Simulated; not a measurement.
# CH3AlO2 at 11 levels of theory: results, times and hardware

CH3AlO2 has 7 atoms, and is taken here as neutral and with spin multiplicity 1. A run at the CCSD(T)/def2-SVP level (75 basis functions) needed 3.3 s, on 1 thread of an Arm Neoverse V1.

Neighbour distances: Al–O 1.74 to 1.93 Å, C–O 1.24 Å, O–H 0.96 Å, C–H 1.11 Å. Single points, run with an electronic-structure code. Settings: def2-SVP (75 functions). Each run used 1 thread of an Arm Neoverse V1.

| Method | Energy (hartree) | Correlation energy (hartree) | Wall time | Notes |
| --- | --- | --- | --- | --- |
| PBE | −432.22731 | – | 1.8 s |  |
| SVWN5 | −430.08692 | – | 1.1 s |  |
| r²SCAN | −432.44041 | – | 4.2 s |  |
| HF | −431.02859 | – | 0.52 s |  |
| B3LYP | −432.59110 | – | 1.8 s |  |
| PBE0-D4 | −432.24531 | – | 1.5 s |  |
| ωB97M-V | −432.48292 | – | 8.1 s |  |
| B2PLYP | −432.27315 | – | 3.9 s | 8 frozen orbitals |
| MP2 | −431.58719 | −0.55859 | 0.73 s | 8 frozen orbitals |
| RPA@PBE | −431.87418 | −0.89890 | 3.3 s | 8 frozen orbitals |
| CCSD(T) | −431.63418 | −0.60559 | 3.3 s | 8 frozen orbitals |

With matching settings and hardware, B2PLYP took about 2.1 times as long as B3LYP. No ratio to B3LYP is drawn for MP2, RPA@PBE or CCSD(T), because of different settings or a very short run. MP2 gives 92 % of the correlation energy of CCSD(T).

The CCSD(T) run was launched with `dft run run.yaml --threads 1 --pin off --max-ram 3480MiB --events-out events.jsonl --progress --plain --runs-dir runs`.

Each time is the wall time of a single run on a shared host, where other jobs can slow it. The times of the program are those of a development build of December 2026. Unless noted, its times include a search for a lower state from other starts. Results belong to these settings; their convergence is not shown here.
